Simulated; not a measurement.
# Timings for H2O2: PBE, CCSD and more

H2O2 has 4 atoms, and is taken here with a charge of +1 and with spin multiplicity 2. A run at the CCSD/cc-pVDZ level (38 basis functions) needed 0.63 s, on 1 thread of an Arm Neoverse V2. Every run below took under a minute.

Neighbour distances: O–H 0.97 Å. No bond of normal length joins HO and HO, which come within 1.88 Å. Single points, computed with an electronic-structure code. Settings: cc-pVDZ (38 functions). Each run used 1 thread of an Arm Neoverse V2.

| Method | Energy (hartree) | Correlation energy (hartree) | Wall time | Notes |
| --- | --- | --- | --- | --- |
| PBE | −150.94639 | – | 0.87 s | unrestricted |
| B97M-V | −151.03849 | – | 16 s | unrestricted |
| r²SCAN | −151.01486 | – | 7.5 s | unrestricted; also forces |
| HF | −150.39068 | – | 0.54 s | unrestricted |
| B3LYP | −151.07967 | – | 3.6 s | unrestricted |
| PBE0 | −150.91798 | – | 5.5 s | unrestricted; also forces |
| r²SCAN0 | −150.98273 | – | 8.5 s | unrestricted |
| B2PLYP | −150.94455 | – | 5.5 s | 2 frozen orbitals; unrestricted |
| RPA@PBE | −150.92171 | −0.69136 | 1.5 s | 2 frozen orbitals; unrestricted |
| CCSD | −150.72859 | −0.38997 | 0.63 s | no frozen orbitals; restricted open-shell; no search from other starts; density fitting |

No ratio to PBE is drawn for the higher levels, because of different settings or searches for a lower state. ⟨S²⟩ of the unrestricted determinant reaches 1.53, against 0.75 for a pure spin state. The T1 diagnostic reaches 0.079, so coupled cluster is less dependable here than usual.

The CCSD run was launched with `dft run in.yaml --threads 1 --pin off --events-out ev --progress --plain --max-ram 2393MiB`.

Times are wall-clock times, each measured once on a shared host, where other jobs can slow it. The times of the program are those of a development build of December 2026. Unless noted, its times include a search for a lower state from other starts. Results belong to these settings; their convergence is not shown here.
